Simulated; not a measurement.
# Zn7S7: results and run times by method

Zn7S7 has 14 atoms, and is taken here as neutral and with spin multiplicity 3, which need not be its ground state. A run at the PBE0-D4/def2-TZVP level (595 basis functions) took 13 s, on one NVIDIA H100 GPU and 2 threads of an AMD EPYC 7R13 (Zen 3).

Neighbour distances: Zn–Zn 2.61 to 3.04 Å, Zn–S 2.17 to 2.56 Å. Single points, computed with an electronic-structure code. Settings: def2-TZVP (595 functions); unrestricted; no search from other starts; density fitting. Each one ran with one NVIDIA H100 GPU and 2 threads of an AMD EPYC 7R13 (Zen 3).
- PBE-D4 (started from an earlier run): 11 s; energy −15240.73221 hartree
- PBE0-D4: 13 s; energy −15241.06586 hartree

No cost ratio is given, since the runs differ in settings.

The PBE0-D4 run was launched with `dft run in.yaml --threads 2 --pin off --events-out ev --progress --plain --max-ram 32768MiB --backend cuda --devices 0, --max-vram 18GiB`.

Each time is the wall time of a single run on a shared host, where other jobs can slow it. Other jobs may have used the GPU too. The times of the program are those of a development build of December 2026. The results hold for the settings shown, and need not be converged.
